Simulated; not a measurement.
# How long does r²SCAN take for C4H13NSi?

C4H13NSi (SMILES CC(C)NC[SiH3]) has 19 atoms, and is taken here as neutral and with spin multiplicity 1. A run at the r²SCAN-D4/def2-SVP level (153 basis functions) finished in 0.66 s, on 4 threads of an AMD EPYC 9R45 (Zen 5). Every run below took under ten seconds.

Neighbour distances include: Si–C 1.90 Å, C–N 1.45 Å, C–C 1.53 Å, Si–H 1.46 to 1.47 Å. Single points, computed with an electronic-structure code. Hardware for each run: 4 threads of an AMD EPYC 9R45 (Zen 5).
- r²SCAN-D4 (def2-SVP, 153 functions; no search from other starts): 0.66 s; energy −504.06777 hartree
- HF (STO-3G, 47 functions): 0.10 s; energy −496.55100 hartree

No ratio is drawn from the two times, since the runs differ in settings.

The r²SCAN-D4/def2-SVP run was launched with `dft run input.yaml --threads 4 --pin off --max-ram 7830MiB --events-out events.jsonl --progress --plain --runs-dir runs`.

Times are wall-clock times, each measured once on a host shared with other jobs, which makes it rough. The times of the program are those of a development build of December 2026. Unless noted, its times include a search for a lower state from other starts. The results hold for the settings shown, and need not be converged.
